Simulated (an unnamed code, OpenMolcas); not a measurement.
C2H2BCl: results and run times by method

C2H2BCl (SMILES ClB1C=C1) has 6 atoms, and is taken here as neutral and with spin multiplicity 1. A run at the CCSD(T)/def2-TZVPP level (163 basis functions) finished in 6.5 s in the unnamed code, on 2 threads of an Arm Neoverse V1.

Neighbour distances: B–Cl 1.73 Å, C–C 1.35 Å, B–C 1.46 Å, C–H 1.08 Å. Single points, computed with the unnamed code. Each run used 2 threads of an Arm Neoverse V1.

Method        Basis                       Energy (hartree)  Correlation energy (hartree)  HOMO–LUMO gap (eV)  Dipole (D)  Wall time  Notes
BLYP-D4       def2-TZVPP (163 functions)  −562.45606        –                             4.81                –           1.5 s
revPBE-D4     def2-TZVPP (163 functions)  −562.39615        –                             4.82                –           1.5 s
B97M-V        def2-TZVPP (163 functions)  −562.39552        –                             5.56                –           6.5 s
r²SCAN-D4     def2-TZVPP (163 functions)  −562.40027        –                             5.34                1.99        3.6 s      also forces
CAM-B3LYP-D4  def2-TZVPP (163 functions)  −562.44849        –                             9.79                –           2.4 s
HSE06-D4      def2-TZVPP (163 functions)  −562.20208        –                             6.42                –           2.4 s
PBE0-D4       def2-TZVPP (163 functions)  −562.21635        –                             7.22                –           2.1 s
PBE-QIDH      def2-TZVPP (163 functions)  −562.10956        –                             –                   –           3.5 s      8 frozen orbitals
MP2           def2-QZVPP (301 functions)  −561.76207        −0.62527                      –                   –           9.5 s      8 frozen orbitals
RPA@PBE       def2-TZVPP (163 functions)  −562.03488        −0.95019                      –                   –           3.1 s      8 frozen orbitals
CCSD(T)       def2-TZVPP (163 functions)  −561.76068        −0.64069                      –                   –           6.5 s      8 frozen orbitals

At the same numerical settings on the same kind of machine, PBE-QIDH/def2-TZVPP took about 2.3 times as long as BLYP-D4/def2-TZVPP, RPA@PBE/def2-TZVPP about 2.0 times and CCSD(T)/def2-TZVPP about 4.3 times. No ratio to BLYP-D4/def2-TZVPP is drawn for r²SCAN-D4/def2-TZVPP or MP2/def2-QZVPP, since the runs differ in settings.

Another geometry was used too. Neighbour distances: B–Cl 1.69 Å, C–C 1.36 Å, B–C 1.49 Å, C–H 1.07 Å. Single points, computed with OpenMolcas 26.06. Hardware for each run: 1 thread of an Arm Neoverse V1.

Method  Basis                      Energy (hartree)  Correlation energy (hartree)  HOMO–LUMO gap (eV)  Dipole (D)  Notes
BLYP    def2-SVP (70 functions)    −562.16937        –                             4.81                1.41        also forces
HF      def2-SVP (70 functions)    −560.85076        –                             14.71               1.85        also forces
PBE0    def2-SVP (70 functions)    −561.94612        –                             7.26                1.66        also forces
MP2     def2-SVPD (103 functions)  −561.34099        −0.48280                      –                   –           8 frozen orbitals
CCSD    4-31G (44 functions)       −560.68924        −0.29139                      –                   –           8 frozen orbitals

The CCSD(T)/def2-TZVPP run was launched with:
    dft run in.yaml --threads 2 --pin off --events-out ev --progress --plain --max-ram 4352MiB

Times are wall-clock times, each measured once on a shared host, where other jobs can slow it. The times of the unnamed code are those of a development build of December 2026. Unless noted, its times include a search for a lower state from other starts. The results hold for the settings shown, and need not be converged.
